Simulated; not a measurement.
What PBE and CCSD(T) cost for CH7BN2O

CH7BN2O (SMILES NCB(N)O) has 12 atoms, and is taken here as neutral and with spin multiplicity 1. A run at the CCSD(T)/def2-TZVPP level (253 basis functions) finished in 2.4 min, on 4 threads of an Arm Neoverse V1. Every run below took under five minutes.

Neighbour distances include: C–N 1.47 Å, B–O 1.37 Å, B–N 1.40 Å, B–C 1.59 Å. Single points, run with an electronic-structure code. Each one ran with 4 threads of an Arm Neoverse V1.

Method     Basis                       Energy (hartree)  Correlation energy (hartree)  HOMO–LUMO gap (eV)  Dipole (D)  Wall time  Notes
PBE-D4     def2-TZVPP (253 functions)  −251.80364        –                             5.59                2.33        2.3 s      also forces
r²SCAN-D4  def2-TZVPP (253 functions)  −251.96955        –                             6.57                2.37        4.1 s      also forces
B3LYP-D4   def2-TZVPP (253 functions)  −252.13201        –                             7.30                2.42        3.6 s      also forces
PBE0-D4    def2-TZVPP (253 functions)  −251.82329        –                             7.87                –           2.4 s
ωB97X-V    def2-TZVPP (253 functions)  −252.03060        –                             12.17               –           7.0 s
B2PLYP     def2-TZVPP (253 functions)  −251.91076        –                             –                   –           4.5 s      5 frozen orbitals
MP2        def2-QZVPP (495 functions)  −251.62493        −1.01166                      –                   –           21 s       5 frozen orbitals
CCSD(T)    def2-TZVPP (253 functions)  −251.61398        −1.01291                      –                   –           2.4 min    5 frozen orbitals

On like hardware and at like settings, r²SCAN-D4/def2-TZVPP took about 1.8 times as long as PBE-D4/def2-TZVPP, and B3LYP-D4/def2-TZVPP about 1.6 times. No ratio to PBE-D4/def2-TZVPP is drawn for the other higher levels, since the runs differ in settings.

The CCSD(T)/def2-TZVPP run was launched with:
    dft run in.yaml --threads 4 --pin off --events-out ev --progress --plain --max-ram 10444MiB

Times are wall-clock times, each measured once on a host shared with other jobs, which makes it rough. The times of the program are those of a development build of December 2026. Unless noted, its times include a search for a lower state from other starts. Results belong to these settings; their convergence is not shown here.
